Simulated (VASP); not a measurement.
The cost of calculations on CeRu

The system is a crystal of composition CeRu. A run at the r²SCAN level (2 atoms, 10×10×10 k mesh) took 10 min in VASP, with 1 MPI rank on an AMD EPYC 7R13 (Zen 3).

Cell: 2 atoms, space group Pm-3m, edges of 3.451 Å, angles of 90°, 20.56 Å³ per atom. Single points with populations, run with VASP 6.6.1. Settings: a 10×10×10 k mesh; spin-polarised.

Method  Basis                    Gap (eV)  Pressure (GPa)  Wall time  Hardware                                                Notes
PBE     PAW (Ce, Ru_pv), 500 eV  none      0.2             81 s       1 MPI rank, Intel Xeon Platinum 8559C (Emerald Rapids)
RPBE    PAW (Ce, Ru_pv), 500 eV  none      2.5             71 s       1 MPI rank, Intel Xeon Platinum 8559C (Emerald Rapids)  also fields on a grid
r²SCAN  PAW (Ce, Ru_pv), 800 eV  none      −1.3            10 min     1 MPI rank, AMD EPYC 7R13 (Zen 3)                       also fields on a grid

No ratio to PBE is drawn for r²SCAN, since the runs differ in hardware and settings. The time of r²SCAN includes a first step with PBE, which took 2.9 min. A busy host probably lengthened the run of r²SCAN.

Each step of the r²SCAN run was launched with:
    mpirun -np 1 vasp_std > vasp.out

Times are wall-clock times, each measured once on a shared host, where other jobs can slow it. Some runs may not have reached the lowest state. The results hold for the settings shown, and need not be converged.
